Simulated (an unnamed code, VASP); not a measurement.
Mg24AsF47 at 2 levels of theory: results, times and hardware

The system is a supercell of composition Mg24AsF47. A run at the HSE06 level (72 atoms, 1×1×1 shifted k mesh) took 14 s in the unnamed code, on one NVIDIA GB200 GPU and 8 threads of an Arm Neoverse V2.

Cell: 72 atoms, edges of 9.277, 9.277 and 9.187 Å, angles of 90°, 10.98 Å³ per atom. Single point with forces, populations and analysis of states, computed with the unnamed code. Settings: plane waves to 420 eV with PAW; a 1×1×1 shifted k mesh; no spin polarisation; symmetry off. HSE06 took 14 s on one NVIDIA GB200 GPU and 8 threads of an Arm Neoverse V2. Result: gap 2.12 eV, largest force 0.136 eV/Å.

The cell is the same as above. Single point with forces and stress, computed with VASP 6.6.1. Settings: plane waves to 520 eV with PAW (As, F, Mg); a 1×1×1 shifted k mesh; no spin polarisation; symmetry off. PBEsol result: gap 0.78 eV, pressure 1.9 GPa, largest force 0.040 eV/Å.

The HSE06 run was launched with:
    dft run in.yaml --threads 8 --pin off --max-ram 118750MiB --runs-dir r --events-out ev --progress --plain --backend cuda --devices 0, --max-vram 170GiB

Times are wall-clock times, each measured once on a shared host, where other jobs can slow it. Other jobs may have used the GPU too. The unnamed code was a development build of December 2026, and later builds may differ in speed. Gaps lie between the cell's highest filled and lowest empty level on the k mesh. The results hold for the settings shown, and need not be converged.
